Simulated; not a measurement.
# C5H15NSi at 7 levels of theory: results, times and hardware

C5H15NSi has 22 atoms, and is taken here as neutral and with spin multiplicity 1. A run at the RPA@PBE/def2-TZVP level (313 basis functions) finished in 14 s, on 4 threads of an Arm Neoverse V1, building on an earlier run. Every run below took under a minute.

Neighbour distances include: Si–N 1.76 Å, Si–C 1.89 to 1.90 Å, C–N 1.45 to 1.46 Å, C–C 1.54 Å. Single points, computed with an electronic-structure code. Settings: def2-TZVP (313 functions); no search from other starts; started from an earlier run. Each one ran with 4 threads of an Arm Neoverse V1.

| Method | Energy (hartree) | Correlation energy (hartree) | HOMO–LUMO gap (eV) | Wall time | Notes |
| --- | --- | --- | --- | --- | --- |
| BLYP-D4 | −543.82691 | – | 4.86 | 3.8 s |  |
| revPBE-D4 | −543.85312 | – | 5.01 | 3.8 s |  |
| r²SCAN-D4 | −543.76118 | – | 5.85 | 9.0 s |  |
| HSE06-D4 | −543.49804 | – | 6.25 | 7.0 s |  |
| PBE0-D4 | −543.52170 | – | 7.02 | 9.0 s |  |
| MP2 | −542.77433 | −1.18783 | – | 8.5 s | 11 frozen orbitals |
| RPA@PBE | −543.52409 | −2.01173 | – | 14 s | 11 frozen orbitals |

No ratio to BLYP-D4 is drawn for the higher levels, because of a start from an earlier run.

The RPA@PBE run was launched with `dft run in.yaml --threads 4 --pin off --events-out ev --progress --plain --max-ram 4787MiB`.

Each time is the wall time of a single run on a shared host, where other jobs can slow it. The times of the program are those of a development build of December 2026. Results belong to these settings; their convergence is not shown here.
